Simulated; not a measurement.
# Timings for InH4O3Cl: r²SCAN and CAM-B3LYP

InH4O3Cl has 9 atoms, and is taken here as neutral and with spin multiplicity 1. A geometry optimisation at the CAM-B3LYP-D4/def2-SVP level (106 basis functions) finished in 48 s, on 4 threads of an Arm Neoverse V2. Every run below took under a minute.

Neighbour distances at the start: In–O 1.97 to 1.99 Å, Cl–H 1.34 Å, O–H 0.96 to 0.97 Å. No bond of normal length joins InH3O3 and HCl, which come within 2.20 Å. Geometry optimisation, run with an electronic-structure code. Settings: def2-SVP (106 functions); core potential. CAM-B3LYP-D4 took 48 s on 4 threads of an Arm Neoverse V2. Result: energy −878.10293 hartree, dipole 3.36 D.

Neighbour distances at the start: In–O 1.99 to 2.00 Å, Cl–H 1.34 Å, O–H 0.97 Å. No bond of normal length joins InH3O3 and HCl, which come within 2.20 Å. Geometry optimisation, run with an electronic-structure code. Settings: def2-SVP (106 functions); core potential. r²SCAN-D4 took 30 s on 4 threads of an Intel Xeon 6975P-C (Granite Rapids). Result: energy −878.11715 hartree, dipole 1.57 D.

The CAM-B3LYP-D4 run was launched with `dft run input.yaml --threads 4 --pin off --max-ram 5120MiB --backend cpu --events-out ev --progress --plain --runs-dir out`.

Each time is the wall time of a single run on a host shared with other jobs, which makes it rough. The program was a development build of December 2026, and later builds may differ in speed. Unless noted, its times include a search for a lower state from other starts. The results hold for the settings shown, and need not be converged.
